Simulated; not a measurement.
GaBH2 at 10 levels of theory: results, times and hardware

GaBH2 has 4 atoms, and is taken here as neutral and with spin multiplicity 1. A run at the CCSD(T)/def2-QZVPP level (206 basis functions) finished in 49 s, on 1 thread of an Arm Neoverse V1. Every run below took under five minutes.

Neighbour distances: Ga–B 2.25 Å, Ga–H 1.58 Å. Single points, run with an electronic-structure code. Settings: def2-QZVPP (206 functions). Hardware for each run: 1 thread of an Arm Neoverse V1.

Method   Energy (hartree)  Correlation energy (hartree)  Wall time  Notes
BLYP     −1950.83470       –                             52 s       unrestricted
PBE      −1950.43282       –                             48 s       unrestricted
B97M-V   −1950.41273       –                             3.3 min    unrestricted
r²SCAN   −1950.74109       –                             2.6 min    unrestricted
HF       −1948.99152       –                             55 s       unrestricted
B3LYP    −1950.83168       –                             52 s       unrestricted
PBE0     −1950.47658       –                             46 s       unrestricted
ωB97M-V  −1950.64320       –                             2.8 min    unrestricted
B2PLYP   −1950.32388       –                             61 s       15 frozen orbitals; unrestricted
CCSD(T)  −1949.16533       −0.19282                      49 s       15 frozen orbitals

No ratio to PBE is drawn for the higher levels, because of different settings or searches for a lower state. ⟨S²⟩ of the unrestricted determinant reaches 0.84, against 0.00 for a pure spin state.

The CCSD(T) run was launched with:
    dft run in.yaml --threads 1 --pin off --events-out ev --progress --plain --max-ram 2393MiB

Times are wall-clock times, each measured once on a shared host, where other jobs can slow it. The program was a development build of December 2026, and later builds may differ in speed. Unless noted, its times include a search for a lower state from other starts. Results belong to these settings; their convergence is not shown here.
